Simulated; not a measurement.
# BGeNH6: results and run times by method

BGeNH6 has 9 atoms, and is taken here as neutral and with spin multiplicity 1. A run at the r²SCAN-D4/def2-SVP level (90 basis functions) needed 0.78 s, on 2 threads of an Intel Xeon 6975P-C (Granite Rapids).

Neighbour distances include: Ge–N 2.01 Å, B–Ge 2.48 Å, B–N 1.58 Å, Ge–H 1.62 Å. Single points, computed with an electronic-structure code. Each one ran with 2 threads of an Intel Xeon 6975P-C (Granite Rapids).
- r²SCAN-D4 (def2-SVP, 90 functions; no search from other starts): 0.78 s; energy −2159.83728 hartree
- HF (STO-3G, 34 functions): 0.12 s; energy −2133.34971 hartree

No cost ratio is given, since the runs differ in settings.

The r²SCAN-D4/def2-SVP run was launched with `dft run input.yaml --threads 2 --pin off --max-ram 4350MiB --events-out events.jsonl --progress --plain --runs-dir runs`.

Times are wall-clock times, each measured once on a shared host, where other jobs can slow it. The times of the program are those of a development build of December 2026. Unless noted, its times include a search for a lower state from other starts. Results belong to these settings; their convergence is not shown here.
